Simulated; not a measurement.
# The cost of calculations on Hf4Si3

Hf4Si3 has 7 atoms, and is taken here as neutral and with spin multiplicity 1. A run at the PBE0-D4/def2-TZVPD level (301 basis functions) needed 17 s, on 4 threads of an Arm Neoverse V1, building on an earlier run. Every run below took under a minute.

Neighbour distances: Hf–Hf 2.93 to 2.94 Å, Hf–Si 2.58 to 2.69 Å. Single points, run with an electronic-structure code. Settings: def2-TZVPD (301 functions); no search from other starts; core potential; started from an earlier run. Hardware for each run: 4 threads of an Arm Neoverse V1.
- PBE-D4: 9.0 s; energy −1060.18642 hartree, HOMO–LUMO gap 0.56 eV
- r²SCAN-D4: 25 s; energy −1060.49515 hartree, HOMO–LUMO gap 0.68 eV
- PBE0-D4: 17 s; energy −1060.08274 hartree, HOMO–LUMO gap 1.78 eV

No ratio to PBE-D4 is drawn for r²SCAN-D4 or PBE0-D4, because of a start from an earlier run.

The PBE0-D4 run was launched with `dft run in.yaml --threads 4 --pin off --events-out ev --progress --plain --max-ram 4787MiB`.

Times are wall-clock times, each measured once on a shared host, where other jobs can slow it. The times of the program are those of a development build of December 2026. Results belong to these settings; their convergence is not shown here.
